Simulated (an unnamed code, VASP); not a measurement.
PBE and r²SCAN for GaSe2

The system is a crystal of composition GaSe2. A relaxation of cell and atoms at the r²SCAN level (3 atoms, 6×6×4 k mesh) needed 13 s in the unnamed code, on 1 thread of an AMD EPYC 9R45 (Zen 5).

Starting cell: 3 atoms, space group P-3m1, edges of 3.239, 3.239 and 6.029 Å, angles of 90°, 90° and 120°, 18.26 Å³ per atom. Relaxation of cell and atoms, run with the unnamed code. Settings: plane waves to 500 eV with PAW; a 6×6×4 k mesh; no spin polarisation. r²SCAN took 13 s on 1 thread of an AMD EPYC 9R45 (Zen 5). Result: relaxed volume 24.00 Å³/atom, no gap.

Starting cell: 3 atoms, space group P-3m1, edges of 3.705, 3.705 and 6.215 Å, angles of 90°, 90° and 120°, 24.63 Å³ per atom. Relaxation of cell and atoms, run with VASP 6.6.1. Settings: plane waves to 500 eV with PAW (Ga_d, Se); a 6×6×4 k mesh; no spin polarisation; PBE. Result: relaxed volume 26.28 Å³/atom, no gap.

The r²SCAN run was launched with:
    dft run input.yaml --threads 1 --pin off --max-ram 2560MiB --backend cpu --events-out ev --progress --plain --runs-dir out

Each time is the wall time of a single run on a shared host, where other jobs can slow it. The unnamed code was a development build of December 2026, and later builds may differ in speed. Results belong to these settings; their convergence is not shown here.
